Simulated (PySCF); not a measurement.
# What PBE0 and B3LYP cost for C5H9FO

C5H9FO (SMILES CC=C(CF)OC) has 16 atoms, and is taken here as neutral and with spin multiplicity 1. An NMR calculation at the B3LYP/pcSseg-1 level (164 basis functions) needed 20 s in PySCF, on 1 thread of an Arm Neoverse V2. Every run below took under a minute.

Neighbour distances: C–F 1.38 Å, C–O 1.37 to 1.41 Å, C–C 1.33 to 1.51 Å, C–H 1.08 to 1.10 Å. NMR calculations, run with PySCF 2.14.0 (with in-house routines). Settings: pcSseg-1 (164 functions); density fitting. Hardware for each run: 1 thread of an Arm Neoverse V2.

| Method | Mean C shielding (ppm) | Mean H shielding (ppm) | HOMO–LUMO gap (eV) | Wall time | Notes |
| --- | --- | --- | --- | --- | --- |
| B3LYP | 94.4 | 28.17 | 6.41 | 20 s |  |
| PBE0 | 100.6 | 28.08 | 6.86 | 18 s | also field gradients |

No cost ratio is given, since the runs differ in settings.

Times are wall-clock times, each measured once on a host shared with other jobs, which makes it rough. Results belong to these settings; their convergence is not shown here.
